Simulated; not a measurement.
# Ag3Cd: results and run times by method

The system is a crystal of composition Ag3Cd. A relaxation of cell and atoms at the r²SCAN level (4 atoms, 16×16×16 k mesh) needed 4.0 min, on 4 threads of an Intel Xeon Platinum 8259CL (Cascade Lake). Every run below took under ten minutes.

Starting cell: 4 atoms, space group I4/mmm, edges of 5.104 Å, angles of 132°, 132° and 70.3°, 18.00 Å³ per atom. Relaxations of cell and atoms, run with an electronic-structure code. Settings: a 16×16×16 k mesh; no spin polarisation.

| Method | Basis | Relaxed volume (Å³/atom) | Gap (eV) | Wall time | Hardware | Notes |
| --- | --- | --- | --- | --- | --- | --- |
| PBE-D3(BJ) | PAW, 420 eV | 17.56 | none | 5.4 min | 1 thread, Arm Neoverse V1 |  |
| r²SCAN | PAW, 500 eV | 17.93 | none | 4.0 min | 4 threads, Intel Xeon Platinum 8259CL (Cascade Lake) | also fields on a grid |

No cost ratio is given, since the runs differ in hardware and settings.

The r²SCAN run was launched with `dft run input.yaml --threads 4 --pin off --max-ram 10240MiB --backend cpu --events-out ev --progress --plain --runs-dir out`.

Times are wall-clock times, each measured once on a host shared with other jobs, which makes it rough. The program was a development build of December 2026, and later builds may differ in speed. The results hold for the settings shown, and need not be converged.
